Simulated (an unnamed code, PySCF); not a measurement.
# How long does PBE0 take for C6H11Al?

C6H11Al (SMILES C=CC1C(C)[CH]1[AlH2]) has 18 atoms, and is taken here as neutral and with spin multiplicity 1. An NMR calculation at the PBE0/pcSseg-1 level (181 basis functions) needed 49 s in PySCF, on 1 thread of an Arm Neoverse N1.

Neighbour distances: Al–C 1.99 Å, C–C 1.32 to 1.54 Å, Al–H 1.55 Å, C–H 1.08 to 1.10 Å. Single points, run with the unnamed code. Each run used 2 threads of an Intel Xeon at 2.7 GHz.
- r²SCAN-D4 (def2-SVP, 157 functions; no search from other starts): energy −477.18815 hartree, HOMO–LUMO gap 4.51 eV
- HF (STO-3G, 50 functions): energy −469.77184 hartree

Neighbour distances: Al–C 1.99 Å, C–C 1.32 to 1.54 Å, Al–H 1.55 Å, C–H 1.08 to 1.10 Å. NMR calculation with field gradients, computed with PySCF 2.14.0 (with in-house routines). Settings: pcSseg-1 (181 functions); density fitting. PBE0 took 49 s on 1 thread of an Arm Neoverse N1. Result: mean C shielding 126.3 ppm, mean H shielding 28.51 ppm, HOMO–LUMO gap 5.78 eV.

The r²SCAN-D4/def2-SVP run was launched with `dft run input.yaml --threads 2 --pin off --max-ram 5220MiB --events-out events.jsonl --progress --plain --runs-dir runs`.

Each time is the wall time of a single run on a shared host, where other jobs can slow it. The unnamed code was a development build of December 2026. The results hold for the settings shown, and need not be converged.
